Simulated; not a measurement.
How long does CCSDT(Q) take for YS?

YS has 2 atoms, and is taken here as neutral and with spin multiplicity 2. A run at the CCSDT(Q)/def2-TZVPP level (98 basis functions) took 37 s, on one NVIDIA H100 GPU and 2 threads of an AMD EPYC 7R13 (Zen 3). Every run below took under a minute.

Neighbour distances: Y–S 2.55 Å. Single points, run with an electronic-structure code. Settings: def2-TZVPP (98 functions); unrestricted; core potential.

Method    Energy (hartree)  Correlation energy (hartree)  Dipole (D)  Wall time  Hardware                                            Notes
PBE       −436.35170        –                             –           8.5 s      1 × NVIDIA H100 + 2 threads, AMD EPYC 7R13 (Zen 3)
r²SCAN    −436.49965        –                             7.47        13 s       1 × NVIDIA H100 + 2 threads, AMD EPYC 7R13 (Zen 3)  also forces
HF        −435.43004        –                             –           13 s       1 thread, AMD EPYC 7R13 (Zen 3)
B3LYP     −436.54515        –                             –           2.5 s      1 × NVIDIA H100 + 2 threads, AMD EPYC 7R13 (Zen 3)
HSE06     −436.35164        –                             –           2.7 s      1 × NVIDIA H100 + 2 threads, AMD EPYC 7R13 (Zen 3)
PBE0      −436.35952        –                             7.68        5.0 s      1 × NVIDIA H100 + 2 threads, AMD EPYC 7R13 (Zen 3)  also forces
B2PLYP    −436.25041        –                             –           4.7 s      1 × NVIDIA H100 + 2 threads, AMD EPYC 7R13 (Zen 3)  9 frozen orbitals
RPA@PBE   −435.79705        −0.40427                      –           18 s       1 × NVIDIA H100 + 2 threads, AMD EPYC 7R13 (Zen 3)  9 frozen orbitals
CCSD(T)   −435.68132        −0.25127                      –           15 s       1 × NVIDIA H100 + 2 threads, AMD EPYC 7R13 (Zen 3)  9 frozen orbitals; also forces
CCSDT(Q)  −435.68415        −0.25410                      –           37 s       1 × NVIDIA H100 + 2 threads, AMD EPYC 7R13 (Zen 3)  9 frozen orbitals

No ratio to PBE is drawn for the higher levels, because of different settings or searches for a lower state. CCSDT(Q) lies 2.83 millihartree below CCSD(T). The T1 diagnostic reaches 0.050, so coupled cluster is less dependable here than usual.

The CCSDT(Q) run was launched with:
    dft run in.yaml --threads 2 --pin off --events-out ev --progress --plain --max-ram 15360MiB --backend cuda --devices 0, --max-vram 18GiB

Times are wall-clock times, each measured once on a shared host, where other jobs can slow it. Other jobs may have used the GPU too. The program was a development build of December 2026, and later builds may differ in speed. Unless noted, its times include a search for a lower state from other starts. Results belong to these settings; their convergence is not shown here.
